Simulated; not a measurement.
# W17S35Br: results and run times by method

The system is a supercell of composition W17S35Br with a charge of −3 per cell. A run at the HSE06 level (53 atoms, 1×1×1 shifted k mesh) needed 77 s, on 8 threads of an Intel Xeon 6975P-C (Granite Rapids), building on an earlier run. Every run below took under five minutes.

Cell: 53 atoms, edges of 9.381, 9.381 and 12.165 Å, angles of 90°, 90° and 120°, 17.49 Å³ per atom. Single points with forces, computed with an electronic-structure code. Settings: a 1×1×1 shifted k mesh; no spin polarisation. Each run used 8 threads of an Intel Xeon 6975P-C (Granite Rapids).

| Method | Basis | Gap (eV) | Largest force (eV/Å) | Wall time | Notes |
| --- | --- | --- | --- | --- | --- |
| PBE | PAW (an earlier set), 550 eV | 0.28 | 0.012 | 7.6 s |  |
| r²SCAN | PAW (an earlier set), 500 eV | 0.34 | 0.324 | 8.1 s |  |
| HSE06 | PAW (an earlier set), 420 eV | – | 0.557 | 77 s | started from an earlier run; also populations and analysis of states |

No ratio to PBE is drawn for r²SCAN or HSE06, since the runs differ in settings. At one k point in this cell, the results of HSE06 may be off.

The HSE06 run was launched with `dft run input.yaml --threads 8 --pin off --max-ram 18841MiB --backend cpu --events-out ev --progress --plain --runs-dir out`.

Times are wall-clock times, each measured once on a shared host, where other jobs can slow it. The program was a development build of December 2026, and later builds may differ in speed. Gaps lie between the cell's highest filled and lowest empty level on the k mesh. The 1×1×1 mesh is coarse, and a denser one would cost more. Results belong to these settings; their convergence is not shown here.
